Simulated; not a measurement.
# AsP6 at 6 levels of theory: results, times and hardware

AsP6 has 7 atoms, and is taken here with a charge of −1 and with spin multiplicity 1. A run at the CCSD(T)/def2-SVPD level (182 basis functions) took 71 s, on 4 threads of an Arm Neoverse V1, building on an earlier run. Every run below took under five minutes.

Neighbour distances: As–P 2.31 Å, P–P 2.20 to 2.40 Å. Single points, computed with an electronic-structure code. Settings: no search from other starts; started from an earlier run. Each run used 4 threads of an Arm Neoverse V1.

| Method | Basis | Energy (hartree) | Correlation energy (hartree) | HOMO–LUMO gap (eV) | Wall time | Notes |
| --- | --- | --- | --- | --- | --- | --- |
| PBE-D4 | def2-TZVPD (312 functions) | −4283.02261 | – | 2.08 | 8.5 s | also forces |
| r²SCAN-D4 | def2-TZVPD (312 functions) | −4284.09025 | – | 2.29 | 17 s |  |
| PBE0-D4 | def2-TZVPD (312 functions) | −4283.22888 | – | 3.45 | 18 s |  |
| r²SCANh-D4 | def2-TZVPD (312 functions) | −4284.06831 | – | 2.81 | 27 s |  |
| B2PLYP | def2-TZVPD (312 functions) | −4283.12445 | – | – | 23 s | 39 frozen orbitals |
| CCSD(T) | def2-SVPD (182 functions) | −4278.89288 | −1.08022 | – | 71 s | 39 frozen orbitals |

No ratio to PBE-D4/def2-TZVPD is drawn for the higher levels, since the runs differ in settings.

The CCSD(T)/def2-SVPD run was launched with `dft run in.yaml --threads 4 --pin off --events-out ev --progress --plain --max-ram 4787MiB`.

Times are wall-clock times, each measured once on a host shared with other jobs, which makes it rough. The program was a development build of December 2026, and later builds may differ in speed. The results hold for the settings shown, and need not be converged.
